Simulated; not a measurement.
# What PBE and HSE06 cost for YScO3

The system is a crystal of composition YScO3. A run at the HSE06 level (5 atoms, 6×6×4 k mesh) needed 56 s, on 4 threads of an Arm Neoverse V2. Every run below took under a minute.

Cell: 5 atoms, space group P3m1, edges of 3.524, 3.524 and 5.728 Å, angles of 90°, 90° and 120°, 12.32 Å³ per atom. Single points with forces, stress and bands on a path, computed with an electronic-structure code. Settings: no spin polarisation. Each run used 4 threads of an Arm Neoverse V2.

| Method | Basis | k mesh | Gap (eV) | Pressure (GPa) | Largest force (eV/Å) | Wall time | Notes |
| --- | --- | --- | --- | --- | --- | --- | --- |
| PBE | PAW, 420 eV | 12×12×4 | 3.66 | 2.9 | 0.049 | 4.5 s |  |
| r²SCAN | PAW, 500 eV | 12×12×4 | 4.12 | 0.0 | 0.002 | 7.3 s |  |
| HSE06 | PAW, 420 eV | 6×6×4 | 5.31 | −1.0 | 0.131 | 56 s | also fields on a grid |
| PBE0 | PAW, 420 eV | 6×6×4 | 6.06 | −1.0 | 0.129 | 55 s | also fields on a grid |

No ratio to PBE is drawn for r²SCAN, HSE06 or PBE0, since the runs differ in settings.

Starting cell: 5 atoms, space group P3m1, edges of 3.540, 3.540 and 5.798 Å, angles of 90°, 90° and 120°, 12.58 Å³ per atom. Relaxations of cell and atoms, run with an electronic-structure code. Further output: fields on a grid. Settings: a 12×12×4 k mesh; no spin polarisation. Hardware for each run: 4 threads of an AMD EPYC 7R43 (Zen 3).

| Method | Basis | Relaxed volume (Å³/atom) | Gap (eV) | Wall time |
| --- | --- | --- | --- | --- |
| PBEsol | PAW, 420 eV | 12.09 | 3.65 | 26 s |
| r²SCAN | PAW, 500 eV | 12.32 | 4.12 | 33 s |

No cost ratio is given, since the runs differ in settings.

The HSE06 run was launched with `dft run input.yaml --threads 4 --pin off --max-ram 6451MiB --backend cpu --events-out ev --progress --plain --runs-dir out`.

Times are wall-clock times, each measured once on a host shared with other jobs, which makes it rough. The program was a development build of December 2026, and later builds may differ in speed. Gaps are read on the k mesh, which can miss the band edges. Results belong to these settings; their convergence is not shown here.
